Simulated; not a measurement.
# CB2Si at 2 levels of theory: results, times and hardware

CB2Si (SMILES [B+]1[C][B+][Si-2]1) has 4 atoms, and is taken here as neutral and with spin multiplicity 1. A run at the r²SCAN-D4/def2-SVP level (60 basis functions) needed 1.4 s, on 1 thread of an Arm Neoverse V1. Every run below took under ten seconds.

Neighbour distances: B–Si 1.95 Å, B–C 1.42 Å. Single points, computed with an electronic-structure code. Each run used 1 thread of an Arm Neoverse V1.
- r²SCAN-D4 (def2-SVP, 60 functions; no search from other starts): 1.4 s; energy −376.83283 hartree
- HF (STO-3G, 24 functions): 0.12 s; energy −371.41002 hartree

No cost ratio is given, since the runs differ in settings.

The r²SCAN-D4/def2-SVP run was launched with `dft run input.yaml --threads 1 --pin off --max-ram 2610MiB --events-out events.jsonl --progress --plain --runs-dir runs`.

Times are wall-clock times, each measured once on a shared host, where other jobs can slow it. The times of the program are those of a development build of December 2026. Unless noted, its times include a search for a lower state from other starts. Results belong to these settings; their convergence is not shown here.
